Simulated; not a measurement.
# CHMgSi: results and run times by method

CHMgSi (SMILES [C]#[Si][MgH]) has 4 atoms, and is taken here as neutral and with spin multiplicity 2. A run at the r²SCAN-D4/def2-SVP level (55 basis functions) needed 2.9 s, on 1 thread of an Arm Neoverse V2. Every run below took under ten seconds.

Neighbour distances: Mg–Si 2.52 Å, Si–C 1.73 Å, Mg–H 1.67 Å. Single points, computed with an electronic-structure code. Settings: unrestricted. Each run used 1 thread of an Arm Neoverse V2.

| Method | Basis | Energy (hartree) | Wall time | Notes |
| --- | --- | --- | --- | --- |
| r²SCAN-D4 | def2-SVP (55 functions) | −527.78515 | 2.9 s | no search from other starts |
| HF | STO-3G (24 functions) | −520.45992 | 0.86 s |  |

No cost ratio is given, since the runs differ in settings. ⟨S²⟩ of the unrestricted determinant reaches 2.25, against 0.75 for a pure spin state.

The r²SCAN-D4/def2-SVP run was launched with `dft run input.yaml --threads 1 --pin off --max-ram 2610MiB --events-out events.jsonl --progress --plain --runs-dir runs`.

Each time is the wall time of a single run on a shared host, where other jobs can slow it. The program was a development build of December 2026, and later builds may differ in speed. Unless noted, its times include a search for a lower state from other starts. Results belong to these settings; their convergence is not shown here.
